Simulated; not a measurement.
How long does CCSD(T) take for CH8AlFN2?

CH8AlFN2 (SMILES [CH3][Al-]([NH2])([NH3+])[F]) has 13 atoms, and is taken here as neutral and with spin multiplicity 1. A run at the CCSD(T)/def2-SVP level (114 basis functions) needed 15 s, on 2 threads of an Arm Neoverse V1. Every run below took under a minute.

Neighbour distances include: Al–F 1.70 Å, Al–N 1.81 to 2.06 Å, Al–C 1.96 Å, N–H 1.01 to 1.02 Å. Single points, run with an electronic-structure code. Each one ran with 2 threads of an Arm Neoverse V1.

Method   Basis                       Energy (hartree)  Correlation energy (hartree)  HOMO–LUMO gap (eV)  Dipole (D)  Wall time  Notes
PBE0     def2-SVPD (171 functions)   −494.23023        –                             6.25                4.58        6.3 s      also forces
MP2      def2-TZVPP (278 functions)  −494.03526        −0.96617                      –                   –           8.4 s      9 frozen orbitals
CCSD(T)  def2-SVP (114 functions)    −493.49983        −0.82380                      –                   –           15 s       9 frozen orbitals

No ratio to PBE0/def2-SVPD is drawn for MP2/def2-TZVPP or CCSD(T)/def2-SVP, since the runs differ in settings.

Another geometry was used too. Neighbour distances include: Al–F 1.67 Å, Al–N 1.79 to 2.12 Å, Al–C 1.99 Å, N–H 1.01 to 1.02 Å. Single point, computed with an electronic-structure code. Settings: def2-SVP (114 functions); no search from other starts. r²SCAN-D4 took 2.6 s on 2 threads of an Arm Neoverse V1. Result: energy −494.43131 hartree.

The CCSD(T)/def2-SVP run was launched with:
    dft run input.yaml --threads 2 --pin off --max-ram 4350MiB --events-out events.jsonl --progress --plain --runs-dir runs

Each time is the wall time of a single run on a shared host, where other jobs can slow it. The times of the program are those of a development build of December 2026. Unless noted, its times include a search for a lower state from other starts. Results belong to these settings; their convergence is not shown here.
